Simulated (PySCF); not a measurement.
# How long does PBE0 take for C6H5ClO2?

C6H5ClO2 (SMILES O=C(O)C#CC=CCCl) has 14 atoms, and is taken here as neutral and with spin multiplicity 1. An NMR calculation at the PBE0/pcSseg-1 level (185 basis functions) took 25 s in PySCF, on 1 thread of an Arm Neoverse V1.

Neighbour distances include: C–Cl 1.80 Å, C–O 1.20 to 1.34 Å, C–C 1.21 to 1.48 Å, O–H 0.97 Å. NMR calculations, run with PySCF 2.14.0 (with in-house routines). Settings: density fitting. Hardware for each run: 1 thread of an Arm Neoverse V1.

| Method | Basis | Mean C shielding (ppm) | Mean H shielding (ppm) | HOMO–LUMO gap (eV) | Wall time | Notes |
| --- | --- | --- | --- | --- | --- | --- |
| LDA | 6-31G (95 functions) | 94.3 | 26.86 | 3.47 | 16 s |  |
| PBE0 | pcSseg-1 (185 functions) | 75.6 | 26.05 | 5.42 | 25 s | also field gradients |

No cost ratio is given, since the runs differ in settings.

Times are wall-clock times, each measured once on a host shared with other jobs, which makes it rough. The results hold for the settings shown, and need not be converged.
